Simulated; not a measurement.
# Timings for ZnSi2NH6Cl: PBE0 and B2GP-PLYP

ZnSi2NH6Cl has 11 atoms, and is taken here with a charge of −1 and with spin multiplicity 2. A run at the B2GP-PLYP/aug-cc-pVTZ level (427 basis functions) needed 73 s, on 4 threads of an Intel Xeon Platinum 8375C (Ice Lake). Every run below took under five minutes.

Neighbour distances: Zn–Cl 2.10 Å, Zn–N 1.83 Å, Si–N 1.74 Å, Si–H 1.50 Å. Single point, run with an electronic-structure code. Settings: def2-SVPD (177 functions); unrestricted; no search from other starts. PBE0 took 8.4 s on 2 threads of an Arm Neoverse V2. Result: energy −2875.73073 hartree.

Another geometry was used too. Neighbour distances: Zn–Cl 2.09 Å, Zn–N 1.82 Å, Si–N 1.73 Å, Si–H 1.49 Å. Single point, computed with an electronic-structure code. Settings: aug-cc-pVTZ (427 functions); unrestricted; density fitting. B2GP-PLYP (21 frozen orbitals) took 73 s on 4 threads of an Intel Xeon Platinum 8375C (Ice Lake). Result: energy −2876.38506 hartree.

The B2GP-PLYP/aug-cc-pVTZ run was launched with `dft run in.yaml --threads 4 --pin off --events-out ev --progress --plain --max-ram 11315MiB`.

Times are wall-clock times, each measured once on a host shared with other jobs, which makes it rough. The program was a development build of December 2026, and later builds may differ in speed. Unless noted, its times include a search for a lower state from other starts. Results belong to these settings; their convergence is not shown here.
